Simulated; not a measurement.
The cost of calculations on ReNF4

ReNF4 has 6 atoms, and is taken here with a charge of −2 and with spin multiplicity 3, which need not be its ground state. A run at the B3LYP-D4/def2-TZVPD level (240 basis functions) needed 9.0 s, on 4 threads of an Arm Neoverse V1, building on an earlier run. Every run below took under a minute.

Neighbour distances: Re–F 2.00 to 2.10 Å, Re–N 1.68 Å. Single points, run with an electronic-structure code. Settings: def2-TZVPD (240 functions); unrestricted; no search from other starts; core potential; started from an earlier run. Each run used 4 threads of an Arm Neoverse V1.

Method     Energy (hartree)  Wall time
LDA        −529.69232        2.7 s
PBE-D4     −532.38923        5.0 s
B97M-V     −532.59216        20 s
r²SCAN-D4  −532.61881        12 s
HF         −529.99930        7.0 s
B3LYP-D4   −532.79589        9.0 s
PBE0-D4    −532.29723        11 s

No ratio to PBE-D4 is drawn for the higher levels, because of a start from an earlier run. The highest filled level lies above zero in at least one run, where the extra charge is then held only by the finite basis. ⟨S²⟩ of the unrestricted determinant reaches 2.61, against 2.00 for a pure spin state.

The B3LYP-D4 run was launched with:
    dft run in.yaml --threads 4 --pin off --events-out ev --progress --plain --max-ram 3916MiB

Times are wall-clock times, each measured once on a shared host, where other jobs can slow it. The program was a development build of December 2026, and later builds may differ in speed. Results belong to these settings; their convergence is not shown here.
